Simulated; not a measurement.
# BNH4OF2 at 2 levels of theory: results, times and hardware

BNH4OF2 has 9 atoms, and is taken here as neutral and with spin multiplicity 1. A geometry optimisation at the PBE0/def2-SVP level (90 basis functions) took 53 s, on 2 threads of an Arm Neoverse V1. Every run below took under a minute.

Neighbour distances at the start: B–F 1.33 Å, B–O 1.35 Å, O–H 0.96 Å, N–H 1.02 to 1.04 Å. No bond of normal length joins BHOF2 and NH3, which come within 2.13 Å. Geometry optimisation, run with an electronic-structure code. Settings: def2-SVP (90 functions). PBE0 took 53 s on 2 threads of an Arm Neoverse V1. Result: energy −356.48053 hartree, dipole 4.65 D.

Neighbour distances at the start: B–F 1.34 Å, B–O 1.39 Å, O–H 0.98 Å, N–H 1.03 to 1.04 Å. No bond of normal length joins BHOF2 and NH3, which come within 2.22 Å. Geometry optimisation, computed with an electronic-structure code. Settings: def2-SVP (90 functions). BLYP-D4 took 33 s on 2 threads of an Intel Xeon Platinum 8488C (Sapphire Rapids). Result: energy −356.78184 hartree, dipole 4.53 D.

The PBE0 run was launched with `dft run input.yaml --threads 2 --pin off --max-ram 3072MiB --backend cpu --events-out ev --progress --plain --runs-dir out`.

Each time is the wall time of a single run on a shared host, where other jobs can slow it. The program was a development build of December 2026, and later builds may differ in speed. Unless noted, its times include a search for a lower state from other starts. The results hold for the settings shown, and need not be converged.
